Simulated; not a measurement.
CH3FSSi at 3 levels of theory: results, times and hardware

CH3FSSi has 7 atoms, and is taken here with a charge of −1 and with spin multiplicity 2. A run at the RPA@PBE0/def2-SVP level (79 basis functions) finished in 2.5 s, on 2 threads of an AMD EPYC 7R13 (Zen 3). Every run below took under ten seconds.

Neighbour distances: Si–S 2.14 Å, Si–F 1.62 Å, C–S 1.82 Å, C–H 1.09 Å. Single points, run with an electronic-structure code. Each run used 2 threads of an AMD EPYC 7R13 (Zen 3).

Method        Basis                     Energy (hartree)  Correlation energy (hartree)  Wall time  Notes
B3LYP-D3(BJ)  STO-3G (31 functions)     −817.55855        –                             1.2 s      restricted open-shell
PBE0-DH       6-31++G** (98 functions)  −827.01010        –                             8.0 s      12 frozen orbitals; unrestricted
RPA@PBE0      def2-SVP (79 functions)   −826.01836        −0.82076                      2.5 s      no frozen orbitals; unrestricted

No ratio to B3LYP-D3(BJ)/STO-3G is drawn for PBE0-DH/6-31++G** or RPA@PBE0/def2-SVP, since the runs differ in settings.

The RPA@PBE0/def2-SVP run was launched with:
    dft run in.yaml --threads 2 --pin off --events-out ev --progress --plain --max-ram 22528MiB --backend cpu

Each time is the wall time of a single run on a shared host, where other jobs can slow it. The times of the program are those of a development build of December 2026. Unless noted, its times include a search for a lower state from other starts. Results belong to these settings; their convergence is not shown here.
